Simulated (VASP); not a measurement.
# Timings for TlO: PBE and PBE0

The system is a crystal of composition TlO. A run at the PBE0 level (4 atoms, 3×3×3 k mesh) needed 6.6 min in VASP, with 1 MPI rank on an Intel Xeon.

Cell: 4 atoms, space group Fd-3m, edges of 4.670 Å, angles of 60°, 18.01 Å³ per atom. Single points, computed with VASP 6.6.1. Settings: no spin polarisation. Hardware for each run: 1 MPI rank on an Intel Xeon.

| Method | Basis | k mesh | Gap (eV) | Pressure (GPa) | Wall time | Notes |
| --- | --- | --- | --- | --- | --- | --- |
| PBE | PAW (O, Tl_d), 600 eV | 9×9×9 | none | −0.6 | 67 s | also fields on a grid |
| PBE0 | PAW (O, Tl_d), 520 eV | 3×3×3 | 1.09 | −5.9 | 6.6 min |  |

No ratio is drawn from the two times, since the runs differ in settings. The time of PBE0 includes a first step with PBE, which took 6.8 s.

Each step of the PBE0 run was launched with `mpirun -np 1 vasp_std > vasp.out`.

Times are wall-clock times, each measured once on a host shared with other jobs, which makes it rough. Gaps are read on the k mesh, which can miss the band edges. The results hold for the settings shown, and need not be converged.
